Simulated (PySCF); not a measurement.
# How long does HSE06 take for C6H4Br?

C6H4Br (SMILES Brc1cc[c]cc1) has 11 atoms, and is taken here as neutral and with spin multiplicity 2. A run at the HSE06/def2-TZVP level (258 basis functions) took 83 s in PySCF, on 1 thread of an Arm Neoverse V2. Every run below took under five minutes.

Neighbour distances: C–Br 1.89 Å, C–C 1.38 to 1.40 Å, C–H 1.09 Å. Single points, run with PySCF 2.14.0 (with in-house routines). Settings: def2-TZVP (258 functions); unrestricted; density fitting. Each run used 1 thread of an Arm Neoverse V2.

| Method | Energy (hartree) | Dipole (D) | Wall time |
| --- | --- | --- | --- |
| BP86-D3(BJ) | −2805.48746 | 0.72 | 56 s |
| HSE06 | −2804.62302 | 0.86 | 83 s |
| PBE0-D3(BJ) | −2804.63160 | 0.86 | 60 s |

With matching settings and hardware, PBE0-D3(BJ) took about 1.1 times as long as BP86-D3(BJ).

Each time is the wall time of a single run on a shared host, where other jobs can slow it. The results hold for the settings shown, and need not be converged.
